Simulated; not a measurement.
CH10OSi2 at 12 levels of theory: results, times and hardware

CH10OSi2 has 14 atoms, and is taken here as neutral and with spin multiplicity 1. A run at the CCSD(T)/def2-TZVPP level (286 basis functions) took 54 s, on 8 threads of an Intel Xeon Platinum 8488C (Sapphire Rapids). Every run below took under a minute.

Neighbour distances: Si–O 1.63 to 1.67 Å, Si–C 2.18 Å, Si–H 1.48 to 1.67 Å, C–H 1.09 to 1.33 Å. The geometry comes from a search for a transition state. Single points, computed with an electronic-structure code. Each one ran with 8 threads of an Intel Xeon Platinum 8488C (Sapphire Rapids).

Method     Basis                       Energy (hartree)  Correlation energy (hartree)  HOMO–LUMO gap (eV)  Wall time  Notes
LDA        def2-TZVPP (286 functions)  −695.05280        –                             –                   0.75 s
PBE-D4     def2-TZVPP (286 functions)  −697.91400        –                             –                   1.0 s
B97M-V     def2-TZVPP (286 functions)  −698.19365        –                             –                   3.2 s
r²SCAN-D4  def2-TZVPP (286 functions)  −698.24676        –                             –                   1.6 s
HF         STO-3G (38 functions)       −688.04352        –                             –                   0.10 s
B3LYP-D4   def2-TZVPP (286 functions)  −698.43191        –                             –                   1.4 s
PBE0-D4    def2-TZVPP (286 functions)  −697.98382        –                             7.30                1.6 s
ωB97M-V    def2-TZVPP (286 functions)  −698.24254        –                             –                   3.2 s
B2PLYP     def2-TZVPP (286 functions)  −698.01932        –                             –                   2.9 s      12 frozen orbitals
MP2        def2-QZVPP (554 functions)  −697.23458        −0.77563                      –                   13 s       12 frozen orbitals
RPA@PBE    def2-TZVPP (286 functions)  −697.64930        −1.27824                      –                   2.5 s      12 frozen orbitals
CCSD(T)    def2-TZVPP (286 functions)  −697.24245        −0.80892                      –                   54 s       12 frozen orbitals

With matching settings and hardware, B2PLYP/def2-TZVPP took about 2.9 times as long as PBE-D4/def2-TZVPP, RPA@PBE/def2-TZVPP about 2.5 times and CCSD(T)/def2-TZVPP about 54 times. No ratio to PBE-D4/def2-TZVPP is drawn for MP2/def2-QZVPP, since the runs differ in settings.

The CCSD(T)/def2-TZVPP run was launched with:
    dft run in.yaml --threads 8 --pin off --events-out ev --progress --plain --max-ram 19148MiB

Times are wall-clock times, each measured once on a shared host, where other jobs can slow it. The program was a development build of December 2026, and later builds may differ in speed. Unless noted, its times include a search for a lower state from other starts. Results belong to these settings; their convergence is not shown here.
